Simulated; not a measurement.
# MoSi2 at 3 levels of theory: results, times and hardware

MoSi2 has 3 atoms, and is taken here with a charge of −1 and with spin multiplicity 2. A run at the PBE0-D4/def2-TZVPD level (126 basis functions) needed 11 s, on 4 threads of an Arm Neoverse V1. Every run below took under a minute.

Neighbour distances: Mo–Si 2.21 Å, Si–Si 2.43 Å. Single points, run with an electronic-structure code. Settings: def2-TZVPD (126 functions); unrestricted; core potential. Each one ran with 4 threads of an Arm Neoverse V1.
- PBE-D4 (no search from other starts; started from an earlier run): 2.5 s; energy −646.91390 hartree
- r²SCAN-D4 (no search from other starts; started from an earlier run): 13 s; energy −647.13698 hartree
- PBE0-D4: 11 s; energy −646.89813 hartree

No ratio to PBE-D4 is drawn for r²SCAN-D4 or PBE0-D4, because of different settings or a start from an earlier run. The highest filled level lies above zero in at least one run, where the extra charge is then held only by the finite basis.

The PBE0-D4 run was launched with `dft run in.yaml --threads 4 --pin off --events-out ev --progress --plain --max-ram 3916MiB`.

Times are wall-clock times, each measured once on a shared host, where other jobs can slow it. The times of the program are those of a development build of December 2026. Unless noted, its times include a search for a lower state from other starts. The results hold for the settings shown, and need not be converged.
